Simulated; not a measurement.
# C3H2NNa: results and run times by method

C3H2NNa has 7 atoms, and is taken here as neutral and with spin multiplicity 1. A run at the r²SCAN-D4/def2-SVP level (81 basis functions) took 1.3 s, on 1 thread of an Intel Xeon 6975P-C (Granite Rapids). Every run below took under ten seconds.

Neighbour distances include: Na–N 2.06 Å, Na–C 2.69 to 2.79 Å, C–N 1.24 Å, C–C 1.20 to 1.45 Å. Single points, computed with an electronic-structure code. Each one ran with 1 thread of an Intel Xeon 6975P-C (Granite Rapids).

| Method | Basis | Energy (hartree) | Wall time | Notes |
| --- | --- | --- | --- | --- |
| r²SCAN-D4 | def2-SVP (81 functions) | −332.13894 | 1.3 s | no search from other starts |
| HF | STO-3G (31 functions) | −326.84500 | 0.14 s |  |

No cost ratio is given, since the runs differ in settings.

The r²SCAN-D4/def2-SVP run was launched with `dft run input.yaml --threads 1 --pin off --max-ram 2610MiB --events-out events.jsonl --progress --plain --runs-dir runs`.

Times are wall-clock times, each measured once on a host shared with other jobs, which makes it rough. The program was a development build of December 2026, and later builds may differ in speed. Unless noted, its times include a search for a lower state from other starts. The results hold for the settings shown, and need not be converged.
